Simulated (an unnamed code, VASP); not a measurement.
Cu4Cd4S4I4: results and run times by method

The system is an interface cell of composition Cu4Cd4S4I4. A run at the HSE06 level (16 atoms, 4×4×1 k mesh) took 8.0 min in the unnamed code, on 4 threads of an Arm Neoverse N1.

Cell: 16 atoms, edges of 4.191, 5.927 and 17.063 Å, angles of 90°. Single points with fields on a grid, computed with the unnamed code. Settings: no spin polarisation. Each one ran with 4 threads of an Arm Neoverse N1.

Method  Basis                         k mesh  Gap (eV)  Largest force (eV/Å)  Wall time  Notes
r²SCAN  PAW (an earlier set), 500 eV  6×4×2   0.58      0.045                 3.9 min    also forces
HSE06   PAW (an earlier set), 420 eV  4×4×1   1.47      –                     8.0 min

No ratio is drawn from the two times, since the runs differ in settings.

The cell is the same as above. Single points with forces and stress, run with VASP 6.6.1. Settings: a 6×4×2 k mesh; no spin polarisation. Each one ran with 1 MPI rank on an Intel Xeon.

Method  Basis                       Gap (eV)  Largest force (eV/Å)
PBE     PAW (Cd, Cu, I, S), 520 eV  0.28      0.016
r²SCAN  PAW (Cd, Cu, I, S), 580 eV  0.60      0.047

The HSE06 run was launched with:
    dft run input.yaml --threads 4 --pin off --max-ram 12288MiB --backend cpu --events-out ev --progress --plain --runs-dir out

Times are wall-clock times, each measured once on a host shared with other jobs, which makes it rough. The unnamed code was a development build of December 2026, and later builds may differ in speed. Gaps lie between the cell's highest filled and lowest empty level on the k mesh. The results hold for the settings shown, and need not be converged.
